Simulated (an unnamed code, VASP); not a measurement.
# CaGeP2: results and run times by method

The system is a crystal of composition CaGeP2.

Cell: 4 atoms, space group P3m1, edges of 4.046, 4.046 and 7.419 Å, angles of 90°, 90° and 120°, 26.30 Å³ per atom. Single points, computed with the unnamed code. Settings: a 6×6×4 k mesh; no spin polarisation. Each one ran with 4 threads of an Arm Neoverse N1.
- LDA (plane waves to 420 eV with PAW; also optical spectra): 2.4 min; no gap
- PBE (plane waves to 420 eV with PAW; also optical spectra): 2.4 min; no gap
- r²SCAN (plane waves to 500 eV with PAW; also bands on a path and Wannier functions): 40 s; no gap

No ratio to PBE is drawn for r²SCAN, since the runs differ in settings.

The cell is the same as above. Single point with forces and stress, computed with VASP 6.6.1. Settings: plane waves to 410 eV with PAW (Ca_sv, Ge_d, P); a 6×6×2 k mesh; no spin polarisation. Result: no gap, pressure −0.6 GPa, largest force 0.145 eV/Å.

PBE0 includes a first step with PBE.

Each step of the PBE0 run was launched with `mpirun -np 1 vasp_std > vasp.out`.

Times are wall-clock times, each measured once on a shared host, where other jobs can slow it. The unnamed code was a development build of December 2026, and later builds may differ in speed. Results belong to these settings; their convergence is not shown here.
